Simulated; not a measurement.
# Timings for Sr3BN3: PBEsol and r²SCAN

The system is a crystal of composition Sr3BN3. A relaxation of cell and atoms at the r²SCAN+rVV10 level (7 atoms, 6×6×6 k mesh) finished in 56 s, on 4 threads of an Arm Neoverse V1. Every run below took under five minutes.

Starting cell: 7 atoms, space group R3m, edges of 5.998 Å, angles of 115°, 17.20 Å³ per atom. Relaxation of cell and atoms, computed with an electronic-structure code. Further output: fields on a grid. Settings: plane waves to 500 eV with PAW; a 6×6×6 k mesh; no spin polarisation. r²SCAN+rVV10 took 56 s on 4 threads of an Arm Neoverse V1. Result: relaxed volume 17.35 Å³/atom, gap 1.32 eV.

Starting cell: 7 atoms, space group P1, edges of 6.069, 6.104 and 5.937 Å, angles of 113.8°, 114.7° and 117.3°, 17.15 Å³ per atom. Relaxation of cell and atoms, run with an electronic-structure code. Settings: plane waves to 420 eV with PAW; a 6×6×6 k mesh; no spin polarisation. PBEsol took 85 s on 4 threads of an Arm Neoverse V1. Result: relaxed volume 17.20 Å³/atom, gap 0.96 eV.

The r²SCAN+rVV10 run was launched with `dft run input.yaml --threads 4 --pin off --max-ram 4608MiB --backend cpu --events-out ev --progress --plain --runs-dir out`.

Each time is the wall time of a single run on a host shared with other jobs, which makes it rough. The program was a development build of December 2026, and later builds may differ in speed. Gaps are read on the k mesh, which can miss the band edges. The results hold for the settings shown, and need not be converged.
